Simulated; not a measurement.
# Timings for C10H20OS: PBE, MP2 and more

C10H20OS (SMILES CCCCCCCCSC(C)=O) has 32 atoms, and is taken here as neutral and with spin multiplicity 1. A run at the MP2/def2-SVP level (272 basis functions) finished in 8.5 s, on 4 threads of an Arm Neoverse V2, building on an earlier run. Every run below took under a minute.

Neighbour distances: C–S 1.79 to 1.83 Å, C–O 1.21 Å, C–C 1.51 to 1.53 Å, C–H 1.10 to 1.11 Å. Single points, computed with an electronic-structure code. Settings: no search from other starts. Hardware for each run: 4 threads of an Arm Neoverse V2.

| Method | Basis | Energy (hartree) | Correlation energy (hartree) | HOMO–LUMO gap (eV) | Dipole (D) | Wall time | Notes |
| --- | --- | --- | --- | --- | --- | --- | --- |
| PBE-D4 | def2-TZVP (498 functions) | −865.95553 | – | 4.44 | 1.40 | 11 s | started from an earlier run; also forces |
| r²SCAN-D4 | def2-TZVP (498 functions) | −866.42771 | – | 4.91 | – | 16 s | started from an earlier run |
| HF | STO-3G (84 functions) | −852.77438 | – | 15.22 | – | 0.60 s |  |
| PBE0-D4 | def2-TZVP (498 functions) | −866.04899 | – | 6.69 | – | 21 s | started from an earlier run |
| r²SCANh-D4 | def2-TZVP (498 functions) | −866.40697 | – | 5.74 | – | 27 s | started from an earlier run |
| MP2 | def2-SVP (272 functions) | −864.00524 | −1.73808 | – | – | 8.5 s | 16 frozen orbitals; started from an earlier run |

No ratio to PBE-D4/def2-TZVP is drawn for the higher levels, since the runs differ in settings.

The MP2/def2-SVP run was launched with `dft run in.yaml --threads 4 --pin off --events-out ev --progress --plain --max-ram 6963MiB`.

Times are wall-clock times, each measured once on a shared host, where other jobs can slow it. The times of the program are those of a development build of December 2026. The results hold for the settings shown, and need not be converged.
